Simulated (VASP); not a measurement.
# Ni (Fm-3m) in VASP: settings compared

The runs below take Ni through elastic constants, single point, with PBE, PBEsol, MS2.

Everything below comes from runs of VASP 6.6.1. Logs are shortened: lines on timing, memory, paths and dates and some standing lists are left out, and cuts for length are marked.

## 1. The cell of the first run

It takes space group Fm-3m (No. 225, cubic). The conventional cell has a = 3.475 Å, b = 3.475 Å, c = 3.475 Å, α = 90.00°, β = 90.00°, γ = 90.00°. Ni (site symmetry m-3m) has 12 Ni at 2.46 Å within 3.2 Å.

## 2. Elastic constants, PBE, collinear spin, ferromagnetic start

File INCAR:

```
ALGO     = Fast           # electronic algorithm
EDIFF    = 1E-8           # SCF threshold, eV
ENCUT    = 600            # plane-wave cutoff, eV
GGA      = PE             # functional
IBRION   = 6              # ionic algorithm
ISIF     = 3              # what is computed and relaxed
ISMEAR   = -1             # smearing method
ISPIN    = 2              # spin polarisation
LASPH    = T              # aspherical terms in the spheres
LCHARG   = F              # write CHGCAR
LMAXMIX  = 4              # l up to which the mixer works
LORBIT   = 11             # projections on sites
LREAL    = F              # projectors in reciprocal space
LWAVE    = F              # write WAVECAR
MAGMOM   = 1              # initial moments
NBANDS   = 15             # bands
NELM     = 150            # most SCF steps
NFREE    = 2            
NSW      = 1              # ionic steps
POTIM    = 0.015          # step
PREC     = Accurate       # precision mode
SIGMA    = 0.05           # smearing width, eV
```

File KPOINTS:

```
k-points
0
Gamma
  10 10 10
```

File POSCAR:

```
Ni
1.0
    0.0000000000      1.7375729330      1.7375729330
    1.7375729330      0.0000000000      1.7375729330
    1.7375729330      1.7375729330      0.0000000000
Ni
1
Direct
    0.0000000000      0.0000000000      0.0000000000
```

Potentials or basis: VASP PAW PBE potentials, release 64 (Ni).

On the command line:

```sh
> cat potpaw_PBE.64/Ni/POTCAR > POTCAR
> mpirun -np 1 vasp_std > vasp.out
```

OUTCAR:

```text
EDIFF = 1E-8
   ENCUT = 600
   GGA = PE
   IBRION = 6
   ISIF = 3
   ISMEAR = -1
   ISPIN = 2
   LASPH = T
   LORBIT = 11
   LREAL = F
   NELM = 150
   NFREE = 2
   NSW = 1
   POTIM = 0.015
   PREC = Accurate

 ion  position               nearest neighbor table
   1  0.000  0.000  0.000-

  LATTYP: Found a face centered cubic cell.
 ALAT       =     3.4751458660

  Lattice vectors:

 A1 = (   0.0000000000,   1.7375729330,   1.7375729330)
 A2 = (   1.7375729330,   0.0000000000,   1.7375729330)
 A3 = (   1.7375729330,   1.7375729330,   0.0000000000)

Analysis of symmetry for initial positions (statically):
=====================================================================
 Subroutine PRICEL returns:
 Original cell was already a primitive cell.

 Routine SETGRP: Setting up the symmetry group for a
 face centered cubic supercell.

 Subroutine GETGRP returns: Found 48 space group operations
 (whereof 48 operations were pure point group operations)
 out of a pool of 48 trial point group operations.

The static configuration has the point symmetry O_h .

Analysis of symmetry for dynamics (positions and initial velocities):
=====================================================================
 Subroutine PRICEL returns:
 Original cell was already a primitive cell.

 Routine SETGRP: Setting up the symmetry group for a
 face centered cubic supercell.

 Subroutine GETGRP returns: Found 48 space group operations
 (whereof 48 operations were pure point group operations)
 out of a pool of 48 trial point group operations.

The dynamic configuration has the point symmetry O_h .

Analysis of structural, dynamic, and magnetic symmetry:
=====================================================================
 Subroutine PRICEL returns:
 Original cell was already a primitive cell.

 Routine SETGRP: Setting up the symmetry group for a
 face centered cubic supercell.

 Subroutine GETGRP returns: Found 48 space group operations
 (whereof 48 operations were pure point group operations)
 out of a pool of 48 trial point group operations.
[... 1210 lines left out ...]
  ext. energy  EPLUGINS =         0.00000000
  ---------------------------------------------------
  free energy    TOTEN  =        -5.46849301 eV

  energy without entropy =       -5.45516098  energy(sigma->0) =       -5.46182699

 E-fermi :   9.9112     XC(G=0): -13.4728

 val. band max:        9.9069145184   @ k =  -0.4000   0.2000   0.0000
 cond. band min:       9.9115489280   @ k =   0.4000   0.3000   0.0000
 fundamental gap:      0.0046344097
 Fermi energy:         9.9112351825

 spin component 1

 k-point     1 :       0.0000    0.0000    0.0000
  band No.  band energies     occupation
      1       0.6251      1.00000
      2       7.3190      1.00000
      3       7.3190      1.00000
      4       7.3190      1.00000
      5       8.5614      1.00000
      6       8.5614      1.00000
      7      33.9271      0.00000
      8      38.0694      0.00000
      9      38.0694      0.00000
     10      38.0697      0.00000
     11      41.1243      0.00000
     12      41.1243      0.00000
[... 881 lines left out ...]
  FREE ENERGIE OF THE ION-ELECTRON SYSTEM (eV)
  ---------------------------------------------------
  free  energy   TOTEN  =        -5.4684930060 eV

  energy  without entropy=       -5.4551609836  energy(sigma->0) =       -5.46182699

 INTERNAL STRAIN TENSORS FROM STRAINED CELLS
 ============================================

 INTERNAL STRAIN TENSOR FOR ION    1 for displacements in x,y,z  (eV/Angst):
          X           Y           Z          XY          YZ          ZX
  --------------------------------------------------------------------------------
  x     0.00000     0.00000     0.00000     0.00000    -0.00000     0.00000
  y    -0.00000     0.00000     0.00000     0.00000     0.00000     0.00000
  z     0.00000     0.00000    -0.00000    -0.00000    -0.00000     0.00000

 INTERNAL STRAIN TENSORS FROM DISPLACED ATOMS
 ============================================

 INTERNAL STRAIN TENSOR FOR ION    1 for displacements in x,y,z  (eV/Angst):
          X           Y           Z          XY          YZ          ZX
  --------------------------------------------------------------------------------
  x     0.00000     0.00000     0.00000     0.00000     0.00000     0.00000
  y     0.00000     0.00000     0.00000     0.00000     0.00000     0.00000
  z     0.00000     0.00000     0.00000     0.00000     0.00000     0.00000

 Eigenvectors and eigenvalues of the dynamical matrix
 ----------------------------------------------------

   1 f/i=    0.000000 THz     0.000000 2PiTHz    0.000000 cm-1     0.000000 meV
             X         Y         Z           dx          dy          dz
      0.000000  0.000000  0.000000     1.000000    0.000000    0.000000

   2 f/i=    0.000000 THz     0.000000 2PiTHz    0.000000 cm-1     0.000000 meV
             X         Y         Z           dx          dy          dz
      0.000000  0.000000  0.000000     0.000000    1.000000    0.000000

   3 f/i=    0.000000 THz     0.000000 2PiTHz    0.000000 cm-1     0.000000 meV
             X         Y         Z           dx          dy          dz
      0.000000  0.000000  0.000000     0.000000    0.000000    1.000000

--------------------------------------------------------------------------------------------------------

 ELASTIC MODULI CONTR FROM IONIC RELAXATION (kBar)
 Direction    XX          YY          ZZ          XY          YZ          ZX
 --------------------------------------------------------------------------------
 XX           0.0000      0.0000      0.0000      0.0000      0.0000      0.0000
 YY           0.0000      0.0000      0.0000      0.0000      0.0000      0.0000
 ZZ           0.0000      0.0000      0.0000      0.0000      0.0000      0.0000
 XY           0.0000      0.0000      0.0000      0.0000      0.0000      0.0000
 YZ           0.0000      0.0000      0.0000      0.0000      0.0000      0.0000
 ZX           0.0000      0.0000      0.0000      0.0000      0.0000      0.0000
 --------------------------------------------------------------------------------

 TOTAL ELASTIC MODULI (kBar)
 Direction    XX          YY          ZZ          XY          YZ          ZX
 --------------------------------------------------------------------------------
 XX        3067.1084   1880.5433   1880.5433      0.0000      0.0000      0.0000
 YY        1880.5433   3067.1084   1880.5433      0.0000      0.0000      0.0000
 ZZ        1880.5433   1880.5433   3067.1084     -0.0000      0.0000     -0.0000
 XY           0.0000      0.0000     -0.0000   1522.2458     -0.0000      0.0000
 YZ           0.0000      0.0000      0.0000     -0.0000   1522.2458      0.0000
 ZX           0.0000      0.0000     -0.0000      0.0000      0.0000   1522.2458
 --------------------------------------------------------------------------------

 total charge

# of ion       s       p       d       tot
------------------------------------------
    1        0.515   0.533   8.327   9.376

 magnetization (x)

# of ion       s       p       d       tot
------------------------------------------
    1       -0.004  -0.023   0.735   0.709
```

It took 19 min on 1 thread of Intel Xeon 8259CL, shared host; peak memory 0.28 GiB.

What came out:

```yaml
Net_moment: 0.70 μB per cell
Site_moments: Ni +0.71 μB
Valence_electrons_inside_the_program's_atomic_spheres: Ni 9.38
Elastic_constants_C11_C12_C44: 315, 197, 152 GPa
Voigt_bulk_modulus: 236 GPa
```

Elastic tensor in Voigt notation (GPa, in the Cartesian axes of the cell as first typed):
```
315 197 197   0   0   0
197 315 197   0   0   0
197 197 315   0   0   0
  0   0   0 152   0   0
  0   0   0   0 152   0
  0   0   0   0   0 152
```

Clamped-ion elastic tensor (GPa):
```
315 197 197   0   0   0
197 315 197   0   0   0
197 197 315   0   0   0
  0   0   0 152   0   0
  0   0   0   0 152   0
  0   0   0   0   0 152
```

Note on the elastic constants: the cell is under a pressure of 8.5 GPa, the mean of the first three numbers on OUTCAR's first "in kB" line. By the convention of its IBRION = 6 tables, VASP leaves the pressure out of the nine constants of the upper-left block (C11, C12, …, C33). The slopes of stress against strain, which give the moduli and decide stability, include it. So 8.5 GPa was added to those nine, and the others, such as C44, are unchanged. That makes C11 315 GPa in place of 307, and the Voigt bulk modulus 236 GPa in place of 228. The table in the OUTCAR excerpt is as VASP printed it.

Caveat: the cell is under stress, which shifts elastic constants.

## 3. Elastic constants, PBEsol, collinear spin, ferromagnetic start

File INCAR:

```
SYSTEM = Ni
PREC     = Accurate       ! precision mode
ENCUT    = 600            ! plane-wave cutoff, eV
EDIFF    = 1E-8           ! SCF threshold, eV
ISMEAR   = -1             ! smearing method
SIGMA    = 0.05           ! smearing width, eV
LREAL    = .False.        ! projectors in reciprocal space
LASPH    = .True.         ! aspherical terms in the spheres
NELM     = 150            ! most SCF steps
ALGO     = Normal         ! electronic algorithm
ISIF     = 3              ! what is computed and relaxed
LWAVE    = .False.        ! write WAVECAR
LCHARG   = .False.        ! write CHGCAR
ISPIN    = 2              ! spin polarisation
MAGMOM   = 1              ! initial moments
LORBIT   = 11             ! projections on sites
LMAXMIX  = 4              ! l up to which the mixer works
GGA      = PS             ! functional
IBRION   = 6              ! ionic algorithm
NFREE    = 2            
POTIM    = 0.015          ! step
NSW      = 1              ! ionic steps
```

File KPOINTS:

```
regular mesh
0
Gamma
  12 12 12
  0 0 0
```

POSCAR is that of step 2.

Potentials or basis: VASP PAW PBE potentials, release 64 (Ni).

On the command line:

```sh
> cat potpaw_PBE.64/Ni/POTCAR > POTCAR
> mpirun -np 1 vasp_std > vasp.out
```

Wall time 21 min (1 thread of Intel Xeon 8259CL, shared host); peak memory 0.32 GiB.

Results (log left out):

- Net moment: 0.64 μB per cell
- Site moments: Ni +0.65 μB
- Valence electrons inside the program's atomic spheres: Ni 9.38
- Elastic constants C11, C12, C44: 292, 170, 142 GPa
- Voigt bulk modulus: 211 GPa

Elastic tensor in Voigt notation (GPa, in the Cartesian axes of the cell as first typed):
```
292 170 170   0   0   0
170 292 170   0   0   0
170 170 292   0   0   0
  0   0   0 142   0   0
  0   0   0   0 142   0
  0   0   0   0   0 142
```

Clamped-ion elastic tensor (GPa):
```
292 170 170   0   0   0
170 292 170   0   0   0
170 170 292   0   0   0
  0   0   0 142   0   0
  0   0   0   0 142   0
  0   0   0   0   0 142
```

Note on the elastic constants: here the cell is under a tension of 2.2 GPa (a pressure of −2.2 GPa), so 2.2 GPa was taken from the nine constants of the upper-left block (C11, C12, …, C33). That makes C11 292 GPa in place of 295, and the Voigt bulk modulus 211 GPa in place of 213.

Caveat: the cell is under stress, which shifts elastic constants; the PAW data sets were made with another functional, which shifts forces and pressure a little.

[end of part 1 of 2]
